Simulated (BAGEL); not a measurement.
# What HF and B3LYP cost for ScH2O2F

ScH2O2F (SMILES [OH][Sc]([OH])[F]) has 6 atoms, and is taken here as neutral and with spin multiplicity 1. A run at the B3LYP/def2-SVP level (83 basis functions) took 7.2 s in BAGEL, on 1 thread of an Arm Neoverse V1.

Neighbour distances: Sc–F 1.86 Å, Sc–O 1.86 Å, O–H 0.95 Å. Single points, computed with BAGEL 1.2.2. Settings: def2-SVP (83 functions); density fitting with qzvpp-jkfit. Hardware for each run: 1 thread of an Arm Neoverse V1.

| Method | Energy (hartree) | HOMO–LUMO gap (eV) | Dipole (D) | Wall time |
| --- | --- | --- | --- | --- |
| HF | −1010.01649 | 13.71 | 2.79 | 1.6 s |
| B3LYP | −1012.13431 | 6.15 | 2.59 | 7.2 s |
| PBE0 | −1011.67142 | 6.87 | 2.62 | 6.9 s |

No ratio to HF is drawn for B3LYP or PBE0, because of a very short run.

The B3LYP run was launched with `BAGEL_NUM_THREADS=1 BAGEL calc.json > calc.out`.

Times are wall-clock times, each measured once on a host shared with other jobs, which makes it rough. Results belong to these settings; their convergence is not shown here.
